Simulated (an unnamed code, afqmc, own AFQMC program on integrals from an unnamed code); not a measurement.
# The cost of calculations on GeHO

GeHO has 3 atoms, and is taken here as neutral and with spin multiplicity 6, which need not be its ground state. A run at the CCSDT(Q)/cc-pVTZ level (87 basis functions) needed 29 s in the unnamed code, on one NVIDIA H100 GPU and 1 thread of an AMD EPYC 7R13 (Zen 3).

Neighbour distances: Ge–O 1.86 Å, Ge–H 1.56 Å. Single points, computed with the unnamed code. Settings: unrestricted.

| Method | Basis | Energy (hartree) | Correlation energy (hartree) | Wall time | Hardware | Notes |
| --- | --- | --- | --- | --- | --- | --- |
| PBE | cc-pVTZ (87 functions) | −2152.08733 | – | 7.0 s | 1 thread, AMD EPYC 7R13 (Zen 3) |  |
| r²SCAN | cc-pVTZ (87 functions) | −2152.44381 | – | 8.5 s | 1 thread, AMD EPYC 7R13 (Zen 3) |  |
| HF | cc-pVTZ (87 functions) | −2150.57748 | – | 4.0 s | 1 thread, AMD EPYC 7R13 (Zen 3) |  |
| B3LYP | cc-pVTZ (87 functions) | −2152.52474 | – | 3.4 s | 1 thread, AMD EPYC 7R13 (Zen 3) |  |
| PBE0 | cc-pVTZ (87 functions) | −2152.14570 | – | 4.8 s | 1 thread, AMD EPYC 7R13 (Zen 3) |  |
| ωB97M-V | cc-pVTZ (87 functions) | −2152.33966 | – | 20 s | 1 thread, AMD EPYC 7R13 (Zen 3) |  |
| B2PLYP | cc-pVTZ (87 functions) | −2152.01823 | – | 6.0 s | 1 thread, AMD EPYC 7R13 (Zen 3) | 15 frozen orbitals |
| RPA@PBE | cc-pVTZ (87 functions) | −2150.97388 | −0.45760 | 11 s | 1 thread, AMD EPYC 7R13 (Zen 3) | 15 frozen orbitals |
| CCSD(T) | cc-pVTZ (87 functions) | −2150.82979 | −0.25228 | 31 s | 1 thread, AMD EPYC 7R13 (Zen 3) | 15 frozen orbitals; also forces |
| CCSD(T) | def2-QZVPP (176 functions) | −2150.85835 | −0.26987 | 13 s | 1 × NVIDIA H100 + 1 thread, AMD EPYC 7R13 (Zen 3) | 15 frozen orbitals |
| CCSDT(Q) | cc-pVTZ (87 functions) | −2150.83131 | −0.25380 | 29 s | 1 × NVIDIA H100 + 1 thread, AMD EPYC 7R13 (Zen 3) | 15 frozen orbitals |
| CCSDTQ | cc-pVDZ (46 functions) | −2150.67275 | −0.19387 | 55 s | 1 × NVIDIA H100 + 2 threads, AMD EPYC 7R13 (Zen 3) | 15 frozen orbitals |

No ratio to PBE/cc-pVTZ is drawn for the higher levels, because of different hardware or settings or searches for a lower state. CCSDT(Q)/cc-pVTZ lies 1.52 millihartree below CCSD(T)/cc-pVTZ.

The geometry is the same as above. Single point, run with afqmc (an in-house AFQMC program). Settings: cc-pVTZ (87 functions); unrestricted; 11 correlated electrons; integrals made beforehand; AFQMC/CISD (phaseless, with the CISD trial state; statistical error 0.19 millihartree). Result: energy −2150.83086 hartree.

The CCSDT(Q)/cc-pVTZ run was launched with `dft run in.yaml --threads 1 --pin off --events-out ev --progress --plain --max-ram 24576MiB --backend cuda --devices 0, --max-vram 18GiB`.

Each time is the wall time of a single run on a host shared with other jobs, which makes it rough. Other jobs may have used the GPU too. The unnamed code was a development build of December 2026, and later builds may differ in speed. Unless noted, its times include a search for a lower state from other starts. The results hold for the settings shown, and need not be converged.
